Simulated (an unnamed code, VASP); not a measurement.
# How long does r²SCAN take for PtI2?

The system is a crystal of composition PtI2. A relaxation of cell and atoms at the r²SCAN+rVV10 level (3 atoms, 6×6×4 k mesh) finished in 2.0 min in the unnamed code, on 2 threads of an Arm Neoverse N1.

Starting cell: 3 atoms, space group P-3m1, edges of 4.079, 4.079 and 5.701 Å, angles of 90°, 90° and 120°, 27.38 Å³ per atom. Relaxation of cell and atoms, computed with the unnamed code. Settings: plane waves to 500 eV with PAW (an earlier set); a 6×6×4 k mesh; no spin polarisation. r²SCAN+rVV10 took 2.0 min on 2 threads of an Arm Neoverse N1. Result: relaxed volume 28.73 Å³/atom, no gap.

Another cell: 3 atoms, space group P-3m1, edges of 4.143, 4.143 and 6.020 Å, angles of 90°, 90° and 120°, 29.83 Å³ per atom. Single point with forces, stress and field gradients, computed with VASP 6.6.1. Settings: plane waves to 520 eV with PAW (I, Pt); a 10×10×6 k mesh; no spin polarisation; PBE. Result: no gap, pressure −0.1 GPa, largest force 0.015 eV/Å.

The r²SCAN+rVV10 run was launched with `dft run input.yaml --threads 2 --pin off --max-ram 2211MiB --backend cpu --events-out ev --progress --plain --runs-dir out`.

Times are wall-clock times, each measured once on a host shared with other jobs, which makes it rough. The unnamed code was a development build of December 2026, and later builds may differ in speed. Results belong to these settings; their convergence is not shown here.
